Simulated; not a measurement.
# What PBE0 and B2GP-PLYP cost for SnH2Br2

SnH2Br2 (SMILES [Br][SnH2][Br]) has 5 atoms, and is taken here as neutral and with spin multiplicity 3, which need not be its ground state. A run at the B2GP-PLYP/ANO-RCC-VTZP level (182 basis functions) finished in 2.3 min, on 4 threads of an Arm Neoverse V1. Every run below took under five minutes.

Neighbour distances: Sn–Br 2.49 Å, Sn–H 1.70 Å. Single point, run with an electronic-structure code. Settings: def2-TZVPD (188 functions); unrestricted; core potential. PBE0 took 49 s on 2 threads of an Intel Xeon Platinum 8488C (Sapphire Rapids). Result: energy −5363.12667 hartree.

Another geometry was used too. Neighbour distances: Sn–Br 2.47 Å, Sn–H 1.70 Å. Single point, run with an electronic-structure code. Settings: ANO-RCC-VTZP (182 functions); unrestricted. B2GP-PLYP (36 frozen orbitals) took 2.3 min on 4 threads of an Arm Neoverse V1. Result: energy −11388.20426 hartree.

The B2GP-PLYP/ANO-RCC-VTZP run was launched with `dft run in.yaml --threads 4 --pin off --events-out ev --progress --plain --max-ram 10444MiB`.

Each time is the wall time of a single run on a host shared with other jobs, which makes it rough. The program was a development build of December 2026, and later builds may differ in speed. Unless noted, its times include a search for a lower state from other starts. Results belong to these settings; their convergence is not shown here.
